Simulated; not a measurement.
The cost of calculations on Li7H7

Li7H7 has 14 atoms, and is taken here as neutral and with spin multiplicity 1. A run at the CCSD(T)/def2-TZVPP level (231 basis functions) needed 5.6 min, on 4 threads of an Arm Neoverse V1, building on an earlier run. Every run below took under ten minutes.

Neighbour distances: Li–Li 2.45 to 3.19 Å, Li–H 1.66 to 1.94 Å. Single points, computed with an electronic-structure code. Settings: no search from other starts. Hardware for each run: 4 threads of an Arm Neoverse V1.

Method     Basis                       Energy (hartree)  Correlation energy (hartree)  HOMO–LUMO gap (eV)  Dipole (D)  Wall time  Notes
PBE-D4     def2-TZVP (140 functions)   −56.76718         –                             3.86                –           1.2 s      started from an earlier run
revPBE-D4  def2-TZVP (140 functions)   −56.96172         –                             3.89                –           1.2 s      started from an earlier run
r²SCAN-D4  def2-TZVP (140 functions)   −56.90814         –                             4.59                2.35        3.3 s      started from an earlier run; also forces
HF         6-31G (77 functions)        −56.27544         –                             10.22               –           0.40 s
LC-ωPBE    def2-TZVP (140 functions)   −56.88228         –                             9.84                –           1.4 s      started from an earlier run
PBE0-D4    def2-TZVP (140 functions)   −56.80968         –                             5.63                –           1.4 s      started from an earlier run
ωB97M-V    def2-TZVP (140 functions)   −56.86843         –                             8.77                –           6.0 s      started from an earlier run
PBE-QIDH   def2-TZVP (140 functions)   −56.81326         –                             –                   –           2.2 s      no frozen orbitals; started from an earlier run
MP2        def2-TZVP (140 functions)   −56.69553         −0.38395                      –                   –           0.76 s     no frozen orbitals; started from an earlier run
RPA@PBE    def2-TZVP (140 functions)   −57.14256         −0.85926                      –                   –           2.8 s      no frozen orbitals; started from an earlier run
CCSD(T)    def2-TZVPP (231 functions)  −56.83961         −0.51963                      –                   –           5.6 min    no frozen orbitals; started from an earlier run

No ratio to PBE-D4/def2-TZVP is drawn for the higher levels, because of different settings or a start from an earlier run.

The CCSD(T)/def2-TZVPP run was launched with:
    dft run in.yaml --threads 4 --pin off --events-out ev --progress --plain --max-ram 3916MiB

Times are wall-clock times, each measured once on a host shared with other jobs, which makes it rough. The times of the program are those of a development build of December 2026. The results hold for the settings shown, and need not be converged.
